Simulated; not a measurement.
# Timings for C6H16Si4: PBE and PBE0

C6H16Si4 has 26 atoms, and is taken here as neutral and with spin multiplicity 3, which need not be its ground state. A run at the PBE0-D4/def2-TZVP level (430 basis functions) finished in 24 s, on one NVIDIA H100 GPU and 2 threads of an AMD EPYC 7R13 (Zen 3). Every run below took under a minute.

Neighbour distances: Si–C 1.90 Å, Si–H 1.51 Å, C–H 1.11 Å. Single points, computed with an electronic-structure code. Settings: def2-TZVP (430 functions); unrestricted; no search from other starts; density fitting. Each one ran with one NVIDIA H100 GPU and 2 threads of an AMD EPYC 7R13 (Zen 3).

| Method | Energy (hartree) | Wall time | Notes |
| --- | --- | --- | --- |
| PBE-D4 | −1395.37149 | 18 s | started from an earlier run |
| PBE0-D4 | −1395.50376 | 24 s |  |

No cost ratio is given, since the runs differ in settings. A busy host probably lengthened the runs of PBE-D4 and PBE0-D4.

The PBE0-D4 run was launched with `dft run in.yaml --threads 2 --pin off --events-out ev --progress --plain --max-ram 32768MiB --backend cuda --devices 0, --max-vram 18GiB`.

Each time is the wall time of a single run on a shared host, where other jobs can slow it. Other jobs may have used the GPU too. The program was a development build of December 2026, and later builds may differ in speed. The results hold for the settings shown, and need not be converged.
